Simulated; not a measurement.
Timings for Si2NH4: PBE, CCSD(T) and more

Si2NH4 has 7 atoms, and is taken here as neutral and with spin multiplicity 2. A run at the CCSD(T)/def2-TZVPP level (171 basis functions) took 30 s, on 2 threads of an Intel Xeon 6975P-C (Granite Rapids).

Neighbour distances: Si–N 1.73 to 1.74 Å, Si–H 1.49 to 1.53 Å, N–H 1.01 Å. Single points, computed with an electronic-structure code. Settings: def2-TZVPP (171 functions); unrestricted. Each one ran with 2 threads of an Intel Xeon 6975P-C (Granite Rapids).

Method     Energy (hartree)  Correlation energy (hartree)  Wall time  Notes
PBE-D4     −635.76710        –                             2.0 s
r²SCAN-D4  −636.04493        –                             4.0 s
B3LYP-D4   −636.18751        –                             2.7 s
PBE0-D4    −635.82351        –                             2.8 s
ωB97M-V    −636.06291        –                             6.0 s
CCSD(T)    −635.12769        −0.47655                      30 s       11 frozen orbitals

No ratio to PBE-D4 is drawn for the higher levels, because of different settings or searches for a lower state.

The CCSD(T) run was launched with:
    dft run in.yaml --threads 2 --pin off --events-out ev --progress --plain --max-ram 4352MiB

Times are wall-clock times, each measured once on a shared host, where other jobs can slow it. The program was a development build of December 2026, and later builds may differ in speed. Unless noted, its times include a search for a lower state from other starts. The results hold for the settings shown, and need not be converged.
